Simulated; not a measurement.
CH2MgN: results and run times by method

CH2MgN has 5 atoms, and is taken here as neutral and with spin multiplicity 2. A run at the CCSD(T)/def2-TZVPP level (122 basis functions) took 1.7 min, on 2 threads of an AMD EPYC 7571. Every run below took under five minutes.

Neighbour distances include: Mg–N 2.05 Å, Mg–C 2.14 Å, C–N 1.26 Å, Mg–H 1.69 Å. Single points, computed with an electronic-structure code. Settings: def2-TZVPP (122 functions); unrestricted. Hardware for each run: 2 threads of an AMD EPYC 7571.

Method     Energy (hartree)  Correlation energy (hartree)  Wall time  Notes
PBE-D4     −293.84503        –                             4.2 s
r²SCAN-D4  −294.00582        –                             10 s
B3LYP-D4   −294.11505        –                             5.0 s
PBE0-D4    −293.86610        –                             6.0 s
ωB97M-V    −294.03883        –                             21 s
CCSD(T)    −293.63301        −0.57626                      1.7 min    3 frozen orbitals

No ratio to PBE-D4 is drawn for the higher levels, because of different settings or searches for a lower state.

The CCSD(T) run was launched with:
    dft run in.yaml --threads 2 --pin off --events-out ev --progress --plain --max-ram 4352MiB

Each time is the wall time of a single run on a host shared with other jobs, which makes it rough. The times of the program are those of a development build of December 2026. Unless noted, its times include a search for a lower state from other starts. The results hold for the settings shown, and need not be converged.
